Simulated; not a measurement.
Timings for SiH2OI: PBE, CCSD(T) and more

SiH2OI has 5 atoms, and is taken here with a charge of −1 and with spin multiplicity 1. A run at the CCSD(T)/def2-TZVPPD level (181 basis functions) needed 1.7 min, on 2 threads of an Arm Neoverse V1. Every run below took under five minutes.

Neighbour distances: Si–I 2.47 Å, O–I 2.52 Å, I–H 1.67 Å, O–H 0.96 Å. Single points, computed with an electronic-structure code. Settings: def2-TZVPPD (181 functions); core potential. Each one ran with 2 threads of an Arm Neoverse V1.

Method     Energy (hartree)  Correlation energy (hartree)  HOMO–LUMO gap (eV)  Wall time  Notes
PBE-D4     −663.33626        –                             –                   4.9 s
r²SCAN-D4  −663.60633        –                             –                   10 s
B3LYP-D4   −663.68355        –                             –                   5.5 s
PBE0-D4    −663.36691        –                             1.68                4.5 s
ωB97M-V    −663.48580        –                             –                   32 s
CCSD(T)    −662.41089        −0.91908                      –                   1.7 min    10 frozen orbitals

At the same numerical settings on the same kind of machine, r²SCAN-D4 took about 2.1 times as long as PBE-D4, ωB97M-V about 6.6 times and CCSD(T) about 21 times.

The CCSD(T) run was launched with:
    dft run in.yaml --threads 2 --pin off --events-out ev --progress --plain --max-ram 4352MiB

Times are wall-clock times, each measured once on a host shared with other jobs, which makes it rough. The program was a development build of December 2026, and later builds may differ in speed. Unless noted, its times include a search for a lower state from other starts. The results hold for the settings shown, and need not be converged.
